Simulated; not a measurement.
# How long does CCSD(T) take for CHCl2?

CHCl2 has 4 atoms, and is taken here with a charge of −1 and with spin multiplicity 1. A run at the CCSD(T)/def2-TZVPPD level (156 basis functions) needed 22 s, on 2 threads of an Arm Neoverse V2. Every run below took under a minute.

Neighbour distances: C–Cl 1.66 Å, C–H 1.11 Å. No bond of normal length joins Cl and CHCl, which come within 2.99 Å. Single points, run with an electronic-structure code. Settings: def2-TZVPPD (156 functions). Each run used 2 threads of an Arm Neoverse V2.
- PBE-D4: 2.1 s; energy −958.67468 hartree
- r²SCAN-D4: 3.9 s; energy −959.00747 hartree
- B3LYP-D4: 1.7 s; energy −959.13462 hartree
- PBE0-D4: 1.6 s; energy −958.73939 hartree, HOMO–LUMO gap 2.83 eV
- ωB97M-V: 6.0 s; energy −959.02927 hartree
- CCSD(T) (11 frozen orbitals): 22 s; energy −958.02952 hartree, correlation energy −0.61655 hartree

With matching settings and hardware, r²SCAN-D4 took about 1.8 times as long as PBE-D4, ωB97M-V about 2.8 times and CCSD(T) about 10 times.

The CCSD(T) run was launched with `dft run in.yaml --threads 2 --pin off --events-out ev --progress --plain --max-ram 4352MiB`.

Times are wall-clock times, each measured once on a shared host, where other jobs can slow it. The program was a development build of December 2026, and later builds may differ in speed. Unless noted, its times include a search for a lower state from other starts. The results hold for the settings shown, and need not be converged.
